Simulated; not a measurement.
# What HF and r²SCAN cost for Si3H3Cl

Si3H3Cl (SMILES [Si]=[Si]([SiH3])Cl) has 7 atoms, and is taken here as neutral and with spin multiplicity 3, which need not be its ground state. A run at the r²SCAN-D4/def2-SVP level (87 basis functions) needed 12 s, on 1 thread of an Intel Xeon at 2.5 GHz (Skylake/Cascade Lake).

Neighbour distances: Si–Cl 2.19 Å, Si–Si 2.22 to 2.33 Å, Si–H 1.47 to 1.48 Å. Single points, run with an electronic-structure code. Settings: unrestricted. Hardware for each run: 1 thread of an Intel Xeon at 2.5 GHz (Skylake/Cascade Lake).

| Method | Basis | Energy (hartree) | Wall time | Notes |
| --- | --- | --- | --- | --- |
| r²SCAN-D4 | def2-SVP (87 functions) | −1329.89222 | 12 s | no search from other starts |
| HF | STO-3G (39 functions) | −1313.07896 | 7.9 s |  |

No ratio is drawn from the two times, since the runs differ in settings. A busy host probably lengthened the runs of r²SCAN-D4/def2-SVP and HF/STO-3G.

The r²SCAN-D4/def2-SVP run was launched with `dft run input.yaml --threads 1 --pin off --max-ram 2610MiB --events-out events.jsonl --progress --plain --runs-dir runs`.

Each time is the wall time of a single run on a host shared with other jobs, which makes it rough. The program was a development build of December 2026, and later builds may differ in speed. Unless noted, its times include a search for a lower state from other starts. The results hold for the settings shown, and need not be converged.
